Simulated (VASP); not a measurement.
# V4GaSe8: results and run times by method

The system is a crystal of composition V4GaSe8. A run at the r²SCAN level (13 atoms, 6×6×6 k mesh) needed 23 min in VASP, with 1 MPI rank on an Intel Xeon.

Cell: 13 atoms, space group F-43m, edges of 7.167 Å, angles of 60°, 20.02 Å³ per atom. Single points with forces and stress, computed with VASP 6.6.1. Each one ran with 1 MPI rank on an Intel Xeon.

| Method | Basis | k mesh | Gap (eV) | Pressure (GPa) | Largest force (eV/Å) | Wall time | Notes |
| --- | --- | --- | --- | --- | --- | --- | --- |
| PBEsol | PAW (Ga_d, Se, V_sv), 500 eV | 4×4×4 | none | −3.7 | 0.539 | 12 min | spin-polarised; also populations |
| r²SCAN | PAW (Ga_d, Se, V_sv), 550 eV | 6×6×6 | none | −1.2 | 0.575 | 23 min | no spin polarisation |

No ratio is drawn from the two times, since the runs differ in settings. The forces show that the atoms are well away from equilibrium. The time of r²SCAN includes a first step with PBE, which took 7.8 min.

Each step of the r²SCAN run was launched with `mpirun -np 1 vasp_std > vasp.out`.

Times are wall-clock times, each measured once on a host shared with other jobs, which makes it rough. Results belong to these settings; their convergence is not shown here.
